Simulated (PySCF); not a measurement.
# Timings for B9N9H14: KT3 and B97-2

B9N9H14 has 32 atoms, and is taken here as neutral and with spin multiplicity 1. An NMR calculation at the B97-2/pcSseg-1 level (376 basis functions) took 1.9 min in PySCF, on 1 thread of an Arm Neoverse N1. Every run below took under five minutes.

Neighbour distances: B–N 1.41 to 1.45 Å, N–H 1.01 Å, B–H 1.17 to 1.18 Å. NMR calculations, run with PySCF 2.14.0 (with in-house routines). Settings: pcSseg-1 (376 functions); density fitting. Each one ran with 1 thread of an Arm Neoverse N1.

| Method | Mean H shielding (ppm) | HOMO–LUMO gap (eV) | Wall time |
| --- | --- | --- | --- |
| KT3 | 27.28 | 4.65 | 66 s |
| B97-2 | 27.32 | 6.49 | 1.9 min |

On like hardware and at like settings, B97-2 took about 1.7 times as long as KT3.

Times are wall-clock times, each measured once on a shared host, where other jobs can slow it. Results belong to these settings; their convergence is not shown here.
